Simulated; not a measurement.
# The cost of calculations on C5H12N2

C5H12N2 (SMILES NC1CCC(N)C1) has 19 atoms, and is taken here as neutral and with spin multiplicity 1. A run at the CCSD(T)/def2-SVP level (158 basis functions) needed 4.0 min, on 2 threads of an AMD EPYC (Zen 3).

Neighbour distances: C–N 1.46 to 1.47 Å, C–C 1.53 to 1.57 Å, N–H 1.02 Å, C–H 1.10 to 1.11 Å. Single points, run with an electronic-structure code. Hardware for each run: 2 threads of an AMD EPYC (Zen 3).

| Method | Basis | Energy (hartree) | Correlation energy (hartree) | Wall time | Notes |
| --- | --- | --- | --- | --- | --- |
| MP2 | def2-TZVPP (385 functions) | −306.62173 | −1.29206 | 76 s | 7 frozen orbitals |
| CCSD(T) | def2-SVP (158 functions) | −306.15324 | −1.16244 | 4.0 min | 7 frozen orbitals |

No ratio is drawn from the two times, since the runs differ in settings.

Another geometry was used too. Neighbour distances: C–N 1.45 to 1.46 Å, C–C 1.53 to 1.55 Å, N–H 1.01 to 1.02 Å, C–H 1.09 to 1.11 Å. Single point, computed with an electronic-structure code. Settings: def2-SVP (158 functions); no search from other starts. r²SCAN-D4 took 10 s on 2 threads of an AMD EPYC (Zen 3). Result: energy −306.84513 hartree, HOMO–LUMO gap 6.10 eV.

The CCSD(T)/def2-SVP run was launched with `dft run input.yaml --threads 2 --pin off --max-ram 5220MiB --events-out events.jsonl --progress --plain --runs-dir runs`.

Each time is the wall time of a single run on a host shared with other jobs, which makes it rough. The times of the program are those of a development build of December 2026. Unless noted, its times include a search for a lower state from other starts. The results hold for the settings shown, and need not be converged.
